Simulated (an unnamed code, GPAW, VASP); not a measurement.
# What PBE and B3LYP cost for ZrC

The system is a crystal of composition ZrC. A relaxation of cell and atoms at the B3LYP level (2 atoms, 5×5×5 k mesh) needed 23 s in the unnamed code, on 2 threads of an Arm Neoverse V2.

Starting cell: 2 atoms, space group Fm-3m, edges of 3.345 Å, angles of 60°, 13.23 Å³ per atom. Relaxations of cell and atoms, computed with the unnamed code. Settings: no spin polarisation.

| Method | Basis | k mesh | Relaxed volume (Å³/atom) | Gap (eV) | Wall time | Hardware | Notes |
| --- | --- | --- | --- | --- | --- | --- | --- |
| BLYP-D4 | PAW, 420 eV | 10×10×10 | 13.10 | none | 4.8 s | 2 threads, Arm Neoverse V1 | also fields on a grid |
| PBE | PAW, 420 eV | 10×10×10 | 13.05 | none | 3.1 s | 2 threads, Arm Neoverse V1 | also fields on a grid |
| r²SCAN | PAW (an earlier set), 500 eV | 11×11×11 | 13.08 | none | 4.4 s | 2 threads, Intel Xeon Platinum 8488C (Sapphire Rapids) |  |
| HF | PAW, 420 eV | 5×5×5 | 13.72 | none | 95 s | 2 threads, Intel Xeon Platinum 8259CL (Cascade Lake) | also fields on a grid |
| B3LYP | PAW, 420 eV | 5×5×5 | 13.29 | none | 23 s | 2 threads, Arm Neoverse V2 |  |
| HSE06 | PAW, 420 eV | 5×5×5 | 12.94 | none | 41 s | 2 threads, Arm Neoverse V1 | also fields on a grid |
| PBE0 | PAW, 420 eV | 5×5×5 | 12.94 | none | 38 s | 2 threads, Arm Neoverse V1 | also fields on a grid |

No ratio to PBE is drawn for the higher levels, since the runs differ in hardware or settings.

The starting cell is the same as at the start above. Relaxations of cell and atoms, computed with VASP 6.6.1. Settings: plane waves to 600 eV with PAW (C, Zr_sv); no spin polarisation.

| Method | k mesh | Relaxed volume (Å³/atom) | Gap (eV) |
| --- | --- | --- | --- |
| LDA | 11×11×11 | 12.53 | none |
| r²SCAN | 11×11×11 | 13.08 | none |
| HF | 5×5×5 | 13.71 | none |

The cell relaxes to 13.08 Å³ per atom with r²SCAN, against 12.53 with LDA.

The cell is the same as at the start above. Single points, run with GPAW 26.7.0. Settings: plane waves to 600 eV with PAW; no spin polarisation.

| Method | k mesh | Gap (eV) | Notes |
| --- | --- | --- | --- |
| PBE | 8×8×8 | none | also stress |
| r²SCAN | 8×8×8 | none | also stress |
| B3LYP | 4×4×4 | none |  |

No ratio to PBE is drawn for r²SCAN or B3LYP, because of different hardware or settings or possibly different loads on the hosts.

The B3LYP (unnamed code) run was launched with `dft run input.yaml --threads 2 --pin off --max-ram 5632MiB --backend cpu --events-out ev --progress --plain --runs-dir out`.

Each time is the wall time of a single run on a host shared with other jobs, which makes it rough. The unnamed code was a development build of December 2026, and later builds may differ in speed. The 4×4×4 and 5×5×5 meshes are coarse, and a denser one would cost more. The results hold for the settings shown, and need not be converged.
